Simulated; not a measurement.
# Timings for CH2BClSi: PBE, CCSD(T) and more

CH2BClSi has 6 atoms, and is taken here as neutral and with spin multiplicity 1. A run at the CCSD(T)/def2-TZVPP level (174 basis functions) needed 35 s, on 2 threads of an Intel Xeon Platinum 8175M (Skylake). Every run below took under a minute.

Neighbour distances: Si–C 1.69 Å, B–C 1.37 Å, Cl–H 1.28 Å, B–H 1.18 Å. No bond of normal length joins CHBSi and HCl, which come within 3.58 Å. Single points, computed with an electronic-structure code. Settings: def2-TZVPP (174 functions). Each one ran with 2 threads of an Intel Xeon Platinum 8175M (Skylake).
- PBE-D4: 2.9 s; energy −813.36410 hartree
- r²SCAN-D4: 5.5 s; energy −813.68628 hartree
- B3LYP-D4: 3.7 s; energy −813.84007 hartree
- PBE0-D4: 4.3 s; energy −813.42934 hartree, HOMO–LUMO gap 5.42 eV
- ωB97M-V: 11 s; energy −813.72316 hartree
- CCSD(T) (12 frozen orbitals): 35 s; energy −812.70003 hartree, correlation energy −0.61406 hartree

With matching settings and hardware, r²SCAN-D4 took about 1.9 times as long as PBE-D4, ωB97M-V about 3.6 times and CCSD(T) about 12 times.

The CCSD(T) run was launched with `dft run in.yaml --threads 2 --pin off --events-out ev --progress --plain --max-ram 4352MiB`.

Times are wall-clock times, each measured once on a shared host, where other jobs can slow it. The program was a development build of December 2026, and later builds may differ in speed. Unless noted, its times include a search for a lower state from other starts. Results belong to these settings; their convergence is not shown here.
